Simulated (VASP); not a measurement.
Timings for Zr3Pt: PBE and r²SCAN

The system is a crystal of composition Zr3Pt. A run at the r²SCAN level (4 atoms, 10×10×10 k mesh) finished in 4.2 min in VASP, with 1 MPI rank on an Intel Xeon Platinum 8488C (Sapphire Rapids).

Cell: 4 atoms, space group Pm-3m, edges of 4.351 Å, angles of 90°, 20.60 Å³ per atom. Single point with fields on a grid, computed with VASP 6.6.1. Settings: plane waves to 520 eV with PAW (Pt, Zr_sv); a 10×10×10 k mesh; no spin polarisation. PBE took 1.8 min with 1 MPI rank on an Intel Xeon Platinum 8259CL (Cascade Lake). Result: no gap, pressure −1.2 GPa.

Another cell: 4 atoms, space group Pm-3m, edges of 4.237 Å, angles of 90°, 19.02 Å³ per atom. Single point with fields on a grid, computed with VASP 6.6.1. Settings: plane waves to 520 eV with PAW (Pt, Zr_sv); a 10×10×10 k mesh; no spin polarisation. r²SCAN took 4.2 min with 1 MPI rank on an Intel Xeon Platinum 8488C (Sapphire Rapids). Result: no gap, pressure 9.2 GPa.

The time of r²SCAN includes a first step with PBE, which took 75 s.

Each step of the r²SCAN run was launched with:
    mpirun -np 1 vasp_std > vasp.out

Each time is the wall time of a single run on a host shared with other jobs, which makes it rough. The results hold for the settings shown, and need not be converged.
